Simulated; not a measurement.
# What r²SCAN and CCSD(T) cost for C5H11BO

C5H11BO (SMILES C=C(C)BOCC) has 18 atoms, and is taken here as neutral and with spin multiplicity 1. A run at the CCSD(T)/def2-SVP level (153 basis functions) took 48 s, on 4 threads of an Arm Neoverse V1. Every run below took under a minute.

Neighbour distances include: C–O 1.42 Å, B–O 1.35 Å, C–C 1.35 to 1.52 Å, B–C 1.56 Å. Single points, run with an electronic-structure code. Each run used 4 threads of an Arm Neoverse V1.
- MP2 (def2-TZVPP, 371 functions; 7 frozen orbitals): 13 s; energy −296.61798 hartree, correlation energy −1.18112 hartree
- CCSD(T) (def2-SVP, 153 functions; 7 frozen orbitals): 48 s; energy −296.17922 hartree, correlation energy −1.07264 hartree

No ratio is drawn from the two times, since the runs differ in settings.

Another geometry was used too. Neighbour distances include: C–O 1.41 Å, B–O 1.33 Å, C–C 1.33 to 1.53 Å, B–C 1.57 Å. Single point, computed with an electronic-structure code. Settings: def2-SVP (153 functions); no search from other starts. r²SCAN-D4 took 2.2 s on 4 threads of an Arm Neoverse V1. Result: energy −296.84851 hartree.

The CCSD(T)/def2-SVP run was launched with `dft run input.yaml --threads 4 --pin off --max-ram 7830MiB --events-out events.jsonl --progress --plain --runs-dir runs`.

Each time is the wall time of a single run on a shared host, where other jobs can slow it. The program was a development build of December 2026, and later builds may differ in speed. Unless noted, its times include a search for a lower state from other starts. Results belong to these settings; their convergence is not shown here.
